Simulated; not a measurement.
# Timings for C6H4BF: MP2 and CCSD(T)

C6H4BF (SMILES C#CC1=CC=CB1F) has 12 atoms, and is taken here as neutral and with spin multiplicity 3, which need not be its ground state. A run at the CCSD(T)/def2-SVP level (132 basis functions) finished in 4.2 min, on 2 threads of an Intel Xeon at 2.5 GHz (Skylake/Cascade Lake).

Neighbour distances: B–F 1.33 Å, C–C 1.23 to 1.46 Å, B–C 1.54 to 1.56 Å, C–H 1.07 to 1.09 Å. Single points, computed with an electronic-structure code. Settings: unrestricted. Each one ran with 2 threads of an Intel Xeon at 2.5 GHz (Skylake/Cascade Lake).

| Method | Basis | Energy (hartree) | Correlation energy (hartree) | Wall time | Notes |
| --- | --- | --- | --- | --- | --- |
| MP2 | def2-TZVPP (304 functions) | −354.93488 | −1.19005 | 52 s | 8 frozen orbitals |
| CCSD(T) | def2-SVP (132 functions) | −354.40767 | −1.06647 | 4.2 min | 8 frozen orbitals |

No ratio is drawn from the two times, since the runs differ in settings. ⟨S²⟩ of the unrestricted determinant reaches 2.27, against 2.00 for a pure spin state.

The CCSD(T)/def2-SVP run was launched with `dft run input.yaml --threads 2 --pin off --max-ram 5220MiB --events-out events.jsonl --progress --plain --runs-dir runs`.

Times are wall-clock times, each measured once on a shared host, where other jobs can slow it. The times of the program are those of a development build of December 2026. Unless noted, its times include a search for a lower state from other starts. Results belong to these settings; their convergence is not shown here.
